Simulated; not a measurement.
# ZrI3 at 2 levels of theory: results, times and hardware

The system is a crystal of composition ZrI3. A relaxation of cell and atoms at the r²SCAN level (8 atoms, 6×6×6 k mesh) took 6.1 min, on 1 thread of an Arm Neoverse V1. Every run below took under ten minutes.

Starting cell: 8 atoms, space group P6_3/mcm, edges of 7.500, 7.500 and 6.563 Å, angles of 90°, 90° and 120°, 39.96 Å³ per atom. Relaxations of cell and atoms, computed with an electronic-structure code. Settings: a 6×6×6 k mesh; no spin polarisation.

| Method | Basis | Relaxed volume (Å³/atom) | Gap (eV) | Wall time | Hardware |
| --- | --- | --- | --- | --- | --- |
| PBE | PAW, 420 eV | 45.92 | none | 3.8 min | 1 thread, Intel Xeon Platinum 8488C (Sapphire Rapids) |
| r²SCAN | PAW, 500 eV | 40.91 | none | 6.1 min | 1 thread, Arm Neoverse V1 |

No ratio is drawn from the two times, since the runs differ in hardware and settings.

The r²SCAN run was launched with `dft run input.yaml --threads 1 --pin off --max-ram 2560MiB --backend cpu --events-out ev --progress --plain --runs-dir out`.

Each time is the wall time of a single run on a host shared with other jobs, which makes it rough. The program was a development build of December 2026, and later builds may differ in speed. The results hold for the settings shown, and need not be converged.
